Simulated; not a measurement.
# The cost of calculations on Ca31NbO32

The system is a supercell of composition Ca31NbO32. A run at the HSE06 level (64 atoms, 1×1×1 shifted k mesh) needed 24 s, on one NVIDIA GB200 GPU and 8 threads of an Arm Neoverse V2.

Cell: 64 atoms, edges of 9.535 Å, angles of 90°, 13.55 Å³ per atom. Single point with forces, populations and analysis of states, computed with an electronic-structure code. Settings: plane waves to 420 eV with PAW; a 1×1×1 shifted k mesh; spin-polarised; symmetry off. HSE06 took 24 s on one NVIDIA GB200 GPU and 8 threads of an Arm Neoverse V2. Result: gap 2.17 eV, largest force 0.459 eV/Å, net moment 3.00 μB.

Starting cell: 64 atoms, edges of 9.535 Å, angles of 90°, 13.55 Å³ per atom. Its atoms' positions may differ from those above. Relaxation of the atoms, run with an electronic-structure code. Further output: populations. Settings: plane waves to 420 eV with PAW; a 1×1×1 shifted k mesh; spin-polarised; symmetry off. PBEsol took 4.9 s on one NVIDIA GB200 GPU and 8 threads of an Arm Neoverse V2. Result: gap 0.92 eV, net moment 3.00 μB.

The HSE06 run was launched with `dft run in.yaml --threads 8 --pin off --max-ram 118750MiB --runs-dir r --events-out ev --progress --plain --backend cuda --devices 0, --max-vram 170GiB`.

Each time is the wall time of a single run on a shared host, where other jobs can slow it. Other jobs may have used the GPU too. The program was a development build of December 2026, and later builds may differ in speed. With spin, its times can include a search for a lower state. Gaps lie between the cell's highest filled and lowest empty level on the k mesh. The results hold for the settings shown, and need not be converged.
